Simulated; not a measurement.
# C9H5O4V at 11 levels of theory: results, times and hardware

C9H5O4V (SMILES [O+]#[C][V-4]1234([C]#[O+])([C]#[O+])([C]#[O+])[CH]5[CH]1[CH]2[CH]3[CH]54) has 19 atoms, and is taken here as neutral and with spin multiplicity 1. A run at the CCSD(T)/def2-SVP level (238 basis functions) finished in 15 s, on one NVIDIA H100 GPU and 4 threads of an AMD EPYC 7R13 (Zen 3). Every run below took under a minute.

Neighbour distances: V–C 1.91 to 2.27 Å, C–O 1.15 Å, C–C 1.41 to 1.43 Å, C–H 1.08 Å. Single points, run with an electronic-structure code. Each one ran with one NVIDIA H100 GPU and 4 threads of an AMD EPYC 7R13 (Zen 3).

| Method | Basis | Energy (hartree) | Correlation energy (hartree) | HOMO–LUMO gap (eV) | Dipole (D) | Wall time | Notes |
| --- | --- | --- | --- | --- | --- | --- | --- |
| LDA | def2-TZVPP (537 functions) | −1583.84985 | – | 2.62 | – | 4.1 s |  |
| revPBE-D4 | def2-TZVPP (537 functions) | −1591.01795 | – | 2.64 | – | 4.6 s |  |
| B97M-V | def2-TZVPP (537 functions) | −1590.90033 | – | 2.88 | – | 7.5 s |  |
| r²SCAN-D4 | def2-TZVPP (537 functions) | −1590.86088 | – | 2.87 | 4.07 | 6.5 s | also forces |
| CAM-B3LYP-D4 | def2-TZVPP (537 functions) | −1590.93259 | – | 6.67 | – | 8.0 s |  |
| HSE06-D4 | def2-TZVPP (537 functions) | −1590.22412 | – | 3.69 | – | 4.4 s |  |
| PBE0-D4 | def2-TZVPP (537 functions) | −1590.26422 | – | 4.45 | – | 5.5 s |  |
| PBE-QIDH | def2-TZVPP (537 functions) | −1590.05308 | – | – | – | 8.5 s | 18 frozen orbitals |
| MP2 | def2-TZVPP (537 functions) | −1589.23822 | −3.01204 | – | – | 11 s | 18 frozen orbitals |
| RPA@PBE | def2-TZVPP (537 functions) | −1590.41275 | −4.39780 | – | – | 11 s | 18 frozen orbitals |
| CCSD(T) | def2-SVP (238 functions) | −1587.81061 | −2.47041 | – | – | 15 s | 18 frozen orbitals |

No ratio to LDA/def2-TZVPP is drawn for the higher levels, because of different settings or a GPU on a shared host.

The CCSD(T)/def2-SVP run was launched with `dft run in.yaml --threads 4 --pin off --events-out ev --progress --plain --max-ram 66560MiB --backend cuda --devices 0, --max-vram 37GiB`.

Times are wall-clock times, each measured once on a host shared with other jobs, which makes it rough. Other jobs may have used the GPU too. The times of the program are those of a development build of December 2026. Unless noted, its times include a search for a lower state from other starts. Results belong to these settings; their convergence is not shown here.
